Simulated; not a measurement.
# What HF and HSE06 cost for C2H10AlAs

C2H10AlAs has 14 atoms, and is taken here with a charge of −1 and with spin multiplicity 2. A run at the HSE06-D3(BJ)-ATM/x2c-TZVPPall level (292 basis functions) needed 43 s, on 4 threads of an Intel Xeon 6975P-C (Granite Rapids).

Neighbour distances include: Al–As 2.68 Å, Al–C 1.97 Å, As–H 1.51 Å, Al–H 1.61 Å. Single points, run with an electronic-structure code. Settings: x2c-TZVPPall (292 functions); unrestricted. Each one ran with 4 threads of an Intel Xeon 6975P-C (Granite Rapids).

| Method | Energy (hartree) | Wall time | Notes |
| --- | --- | --- | --- |
| HF | −2582.90850 | 40 s | density fitting |
| HSE06-D3(BJ)-ATM | −2585.39080 | 43 s |  |

No cost ratio is given, since the runs differ in settings.

The HSE06-D3(BJ)-ATM run was launched with `dft run in.yaml --threads 4 --pin off --events-out ev --progress --plain --max-ram 11315MiB`.

Each time is the wall time of a single run on a shared host, where other jobs can slow it. The program was a development build of December 2026, and later builds may differ in speed. Unless noted, its times include a search for a lower state from other starts. Results belong to these settings; their convergence is not shown here.
